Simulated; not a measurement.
# CHF3NO: results and run times by method

CHF3NO has 7 atoms, and is taken here with a charge of +1 and with spin multiplicity 1. A run at the MP2/aug-cc-pVDZ level (147 basis functions) finished in 11 s, on 1 thread of an Intel Xeon at 2.5 GHz (Skylake/Cascade Lake). Every run below took under a minute.

Neighbour distances: C–F 1.28 Å, N–O 1.19 Å, C–O 1.68 Å, N–H 1.05 Å. Single points, run with an electronic-structure code. Hardware for each run: 1 thread of an Intel Xeon at 2.5 GHz (Skylake/Cascade Lake).

| Method | Basis | Energy (hartree) | Correlation energy (hartree) | Wall time | Notes |
| --- | --- | --- | --- | --- | --- |
| PBE-D4 | aug-cc-pVDZ (147 functions) | −467.38162 | – | 4.8 s |  |
| revPBE-D3(BJ) | aug-cc-pVDZ (147 functions) | −467.69898 | – | 6.3 s |  |
| HF | def2-SVP (89 functions) | −465.26128 | – | 2.1 s |  |
| B3LYP | aug-cc-pVDZ (147 functions) | −467.81409 | – | 10 s |  |
| PBE0-D3(BJ)-ATM | aug-cc-pVDZ (147 functions) | −467.36384 | – | 8.4 s |  |
| ωB97X | aug-cc-pVDZ (147 functions) | −467.71486 | – | 20 s |  |
| B2PLYP | aug-cc-pVDZ (147 functions) | −467.48003 | – | 23 s | 6 frozen orbitals |
| MP2 | aug-cc-pVDZ (147 functions) | −466.78602 | −1.08607 | 11 s | 6 frozen orbitals |

On like hardware and at like settings, PBE0-D3(BJ)-ATM/aug-cc-pVDZ took about 1.7 times as long as PBE-D4/aug-cc-pVDZ, B2PLYP/aug-cc-pVDZ about 4.7 times and MP2/aug-cc-pVDZ about 2.2 times.

The MP2/aug-cc-pVDZ run was launched with `dft run input.yaml --threads 1 --pin off --max-ram 2610MiB --events-out events.jsonl --progress --plain --runs-dir runs`.

Each time is the wall time of a single run on a host shared with other jobs, which makes it rough. The program was a development build of December 2026, and later builds may differ in speed. Unless noted, its times include a search for a lower state from other starts. The results hold for the settings shown, and need not be converged.
